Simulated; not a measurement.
# The cost of calculations on C2H8AlGaO

C2H8AlGaO has 13 atoms, and is taken here as neutral and with spin multiplicity 1. A run at the CCSD(T)/def2-TZVPP level (295 basis functions) needed 7.5 s, on one NVIDIA H100 GPU and 2 threads of an AMD EPYC 7R13 (Zen 3).

Neighbour distances include: Ga–Al 2.49 Å, Ga–O 2.22 Å, Al–C 2.01 Å, C–O 1.41 to 1.45 Å. Single points, computed with an electronic-structure code. Each run used one NVIDIA H100 GPU and 2 threads of an AMD EPYC 7R13 (Zen 3).

| Method | Basis | Energy (hartree) | Correlation energy (hartree) | HOMO–LUMO gap (eV) | Dipole (D) | Wall time | Notes |
| --- | --- | --- | --- | --- | --- | --- | --- |
| LDA | def2-TZVPP (295 functions) | −2318.16020 | – | 2.83 | – | 2.5 s |  |
| BLYP-D4 | def2-TZVPP (295 functions) | −2323.58387 | – | 2.92 | – | 2.3 s |  |
| B97M-V | def2-TZVPP (295 functions) | −2323.11238 | – | 3.27 | – | 3.4 s |  |
| r²SCAN-D4 | def2-TZVPP (295 functions) | −2323.42906 | – | 3.37 | 2.87 | 4.0 s | also forces |
| HSE06-D4 | def2-TZVPP (295 functions) | −2322.99620 | – | 3.89 | – | 2.0 s |  |
| PBE0-D4 | def2-TZVPP (295 functions) | −2323.01228 | – | 4.64 | – | 2.2 s |  |
| r²SCANh-D4 | def2-TZVPP (295 functions) | −2323.40867 | – | 3.98 | – | 2.2 s |  |
| B2PLYP | def2-TZVPP (295 functions) | −2322.94107 | – | – | – | 2.1 s | 17 frozen orbitals |
| MP2 | def2-QZVPP (570 functions) | −2321.69097 | −1.19518 | – | – | 4.9 s | 17 frozen orbitals |
| RPA@PBE | def2-TZVPP (295 functions) | −2321.86512 | −1.50438 | – | – | 4.2 s | 17 frozen orbitals |
| CCSD(T) | def2-TZVPP (295 functions) | −2321.42337 | −0.98207 | – | – | 7.5 s | 17 frozen orbitals |

No ratio to LDA/def2-TZVPP is drawn for the higher levels, because of different settings or a GPU on a shared host.

The CCSD(T)/def2-TZVPP run was launched with `dft run in.yaml --threads 2 --pin off --events-out ev --progress --plain --max-ram 31744MiB --backend cuda --devices 0, --max-vram 18GiB`.

Each time is the wall time of a single run on a host shared with other jobs, which makes it rough. Other jobs may have used the GPU too. The times of the program are those of a development build of December 2026. Unless noted, its times include a search for a lower state from other starts. The results hold for the settings shown, and need not be converged.
